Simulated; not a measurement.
C3H17NOSi3 at 12 levels of theory: results, times and hardware

C3H17NOSi3 has 25 atoms, and is taken here as neutral and with spin multiplicity 1. A run at the CCSD(T)/def2-TZVPP level (519 basis functions) took 57 s, on one NVIDIA H100 GPU and 4 threads of an AMD EPYC 7R13 (Zen 3). Every run below took under a minute.

Neighbour distances include: Si–O 1.98 Å, Si–N 1.73 to 1.75 Å, Si–C 1.88 to 2.22 Å, Si–H 1.48 to 1.49 Å. The geometry comes from a search for a transition state. Single points, computed with an electronic-structure code.

Method     Basis                        Energy (hartree)  Correlation energy (hartree)  HOMO–LUMO gap (eV)  Wall time  Hardware                                            Notes
BLYP-D4    def2-TZVPP (519 functions)   −1123.08172       –                             –                   7.0 s      1 × NVIDIA H100 + 4 threads, AMD EPYC 7R13 (Zen 3)
PBE-D4     def2-TZVPP (519 functions)   −1122.40711       –                             –                   8.0 s      1 × NVIDIA H100 + 4 threads, AMD EPYC 7R13 (Zen 3)
B97M-V     def2-TZVPP (519 functions)   −1122.92573       –                             –                   9.5 s      1 × NVIDIA H100 + 4 threads, AMD EPYC 7R13 (Zen 3)
r²SCAN-D4  def2-TZVPP (519 functions)   −1122.95914       –                             –                   6.5 s      1 × NVIDIA H100 + 4 threads, AMD EPYC 7R13 (Zen 3)
HF         STO-3G (69 functions)        −1106.44324       –                             –                   1.3 s      4 threads, AMD EPYC 7R13 (Zen 3)
B3LYP-D4   def2-TZVPP (519 functions)   −1123.28834       –                             –                   9.5 s      1 × NVIDIA H100 + 4 threads, AMD EPYC 7R13 (Zen 3)
PBE0-D4    def2-TZVPP (519 functions)   −1122.52504       –                             7.62                7.0 s      1 × NVIDIA H100 + 4 threads, AMD EPYC 7R13 (Zen 3)
ωB97M-V    def2-TZVPP (519 functions)   −1122.97488       –                             –                   8.5 s      1 × NVIDIA H100 + 4 threads, AMD EPYC 7R13 (Zen 3)
PBE-QIDH   def2-TZVPP (519 functions)   −1122.22472       –                             –                   11 s       1 × NVIDIA H100 + 4 threads, AMD EPYC 7R13 (Zen 3)  20 frozen orbitals
MP2        def2-QZVPP (1005 functions)  −1121.32133       −1.52823                      –                   13 s       1 × NVIDIA H100 + 4 threads, AMD EPYC 7R13 (Zen 3)  20 frozen orbitals
RPA@PBE    def2-TZVPP (519 functions)   −1122.08686       −2.44324                      –                   13 s       1 × NVIDIA H100 + 4 threads, AMD EPYC 7R13 (Zen 3)  20 frozen orbitals
CCSD(T)    def2-TZVPP (519 functions)   −1121.33342       −1.58027                      –                   57 s       1 × NVIDIA H100 + 4 threads, AMD EPYC 7R13 (Zen 3)  20 frozen orbitals

No ratio to PBE-D4/def2-TZVPP is drawn for the higher levels, because of different settings or a GPU on a shared host. A busy host probably lengthened the run of B3LYP-D4/def2-TZVPP.

The CCSD(T)/def2-TZVPP run was launched with:
    dft run in.yaml --threads 4 --pin off --events-out ev --progress --plain --max-ram 66560MiB --backend cuda --devices 0, --max-vram 37GiB

Each time is the wall time of a single run on a shared host, where other jobs can slow it. Other jobs may have used the GPU too. The program was a development build of December 2026, and later builds may differ in speed. Unless noted, its times include a search for a lower state from other starts. Results belong to these settings; their convergence is not shown here.
